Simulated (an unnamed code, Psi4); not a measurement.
# The cost of calculations on SiHSF2

SiHSF2 has 5 atoms, and is taken here with a charge of +1 and with spin multiplicity 1. A run at the r²SCAN-D4/def2-SVP level (69 basis functions) took 6.9 s in the unnamed code, on 1 thread of an AMD EPYC (Zen 3).

Neighbour distances: Si–S 2.27 Å, Si–F 1.57 Å, Si–H 1.43 Å. Single points, run with the unnamed code. Each one ran with 1 thread of an AMD EPYC (Zen 3).
- r²SCAN-D4 (def2-SVP, 69 functions; no search from other starts): 6.9 s; energy −887.11463 hartree
- HF (STO-3G, 29 functions): 1.4 s; energy −875.17929 hartree

No ratio is drawn from the two times, since the runs differ in settings.

Another geometry was used too. Neighbour distances: Si–S 2.23 Å, Si–F 1.70 Å, Si–H 1.50 Å. Single point, computed with Psi4 1.11. Settings: 6-31G (46 functions); density fitting; BLYP on 1 thread of an Intel Xeon 6975P-C (Granite Rapids). Result: energy −887.46414 hartree, HOMO–LUMO gap 0.93 eV.

The r²SCAN-D4/def2-SVP run was launched with `dft run input.yaml --threads 1 --pin off --max-ram 2610MiB --events-out events.jsonl --progress --plain --runs-dir runs`.

Times are wall-clock times, each measured once on a shared host, where other jobs can slow it. The unnamed code was a development build of December 2026, and later builds may differ in speed. Unless noted, its times include a search for a lower state from other starts. The results hold for the settings shown, and need not be converged.
